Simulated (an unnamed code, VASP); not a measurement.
# HfRu2Si at 2 levels of theory: results, times and hardware

The system is a crystal of composition HfRu2Si. A relaxation of cell and atoms at the r²SCAN level (4 atoms, 10×10×10 k mesh) took 13 min in VASP, with 1 MPI rank on an Intel Xeon Platinum 8375C (Ice Lake).

Starting cell: 4 atoms, space group Fm-3m, edges of 4.376 Å, angles of 60°, 14.81 Å³ per atom. Relaxation of cell and atoms, computed with VASP 6.6.1. Settings: plane waves to 550 eV with PAW (Hf_pv, Ru_pv, Si); a 10×10×10 k mesh; no spin polarisation. r²SCAN took 13 min with 1 MPI rank on an Intel Xeon Platinum 8375C (Ice Lake). Result: relaxed volume 14.49 Å³/atom, gap 0.34 eV.

The time of r²SCAN includes a first relaxation with PBE, which took 2.1 min.

Starting cell: 4 atoms, space group Fm-3m, edges of 4.343 Å, angles of 60°, 14.48 Å³ per atom. Relaxation of cell and atoms, computed with the unnamed code. Settings: plane waves to 420 eV with PAW; a 6×6×6 k mesh; no spin polarisation; PBE. Result: relaxed volume 14.81 Å³/atom, gap 0.15 eV.

Each step of the r²SCAN run was launched with `mpirun -np 1 vasp_std > vasp.out`.

Times are wall-clock times, each measured once on a host shared with other jobs, which makes it rough. Gaps are read on the k mesh, which can miss the band edges. The results hold for the settings shown, and need not be converged.
